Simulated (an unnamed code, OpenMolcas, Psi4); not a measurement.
# What PBE and CCSD(T) cost for CH3ClF2Si

CH3ClF2Si has 8 atoms, and is taken here with a charge of +1 and with spin multiplicity 2. A run at the CCSD(T)/def2-SVP level (93 basis functions) needed 2.3 min in the unnamed code, on 1 thread of an Arm Neoverse V2.

Neighbour distances: Si–Cl 2.03 Å, Si–F 1.58 Å, Si–C 1.83 Å, C–H 1.09 Å. Single points, computed with the unnamed code. Settings: def2-SVP (93 functions); unrestricted. Hardware for each run: 1 thread of an Arm Neoverse V2.

| Method | Energy (hartree) | Correlation energy (hartree) | Wall time | Notes |
| --- | --- | --- | --- | --- |
| BLYP | −988.58554 | – | 26 s |  |
| PBE | −988.04944 | – | 29 s |  |
| r²SCAN | −988.46698 | – | 55 s |  |
| HF | −986.26971 | – | 12 s |  |
| B3LYP | −988.65334 | – | 25 s |  |
| HSE06 | −988.08625 | – | 28 s |  |
| PBE0 | −988.10978 | – | 24 s |  |
| PBE-QIDH | −987.81694 | – | 46 s | 13 frozen orbitals |
| MP2 | −986.98375 | −0.71404 | 13 s | 13 frozen orbitals |
| RPA@PBE | −987.35947 | −1.16574 | 54 s | 13 frozen orbitals |
| CCSD(T) | −987.04139 | −0.77169 | 2.3 min | 13 frozen orbitals |

No ratio to PBE is drawn for the higher levels, because of different settings or searches for a lower state. MP2 gives 93 % of the correlation energy of CCSD(T).

The geometry is the same as above. Single points, computed with Psi4 1.11. Settings: def2-SVP (93 functions); unrestricted.

| Method | Energy (hartree) | Correlation energy (hartree) | Hardware | Notes |
| --- | --- | --- | --- | --- |
| PBE | −988.04944 | – | 1 thread, Intel Xeon 6975P-C (Granite Rapids) |  |
| r²SCAN | −988.46689 | – | 1 thread, Intel Xeon 6975P-C (Granite Rapids) |  |
| HF | −986.26971 | – | 1 thread, AMD EPYC 9R45 (Zen 5) |  |
| PBE0 | −988.10978 | – | 1 thread, Intel Xeon Platinum 8259CL (Cascade Lake) |  |
| DSD-PBEP86 | −987.57059 | – | 1 thread, Intel Xeon 6975P-C (Granite Rapids) | 13 frozen orbitals; density fitting for correlation |
| MP2 | −986.98375 | −0.71404 | 1 thread, AMD EPYC 9R45 (Zen 5) | 13 frozen orbitals |
| MP3 | −987.01124 | −0.74154 | 1 thread, Intel Xeon 6975P-C (Granite Rapids) | 13 frozen orbitals |
| CCSD | −987.02525 | −0.75555 | 1 thread, Intel Xeon 6975P-C (Granite Rapids) | 13 frozen orbitals |

MP2 gives 95 % of the correlation energy of CCSD. The T1 diagnostic reaches 0.052, so coupled cluster is less dependable here than usual.

The geometry is the same as above. Single points, run with OpenMolcas 26.06. Settings: def2-SVP (93 functions); unrestricted. Hardware for each run: 1 thread of an Intel Xeon 6975P-C (Granite Rapids).

| Method | Energy (hartree) |
| --- | --- |
| PBE | −988.04944 |
| r²SCAN | −988.46701 |
| HF | −986.26971 |
| B3LYP | −988.65334 |

The CCSD(T) run was launched with `dft run in.yaml --threads 1 --pin off --max-ram 3480MiB --events-out events.jsonl --progress --plain --runs-dir runs`.

Each time is the wall time of a single run on a host shared with other jobs, which makes it rough. The unnamed code was a development build of December 2026, and later builds may differ in speed. Unless noted, its times include a search for a lower state from other starts. Results belong to these settings; their convergence is not shown here.
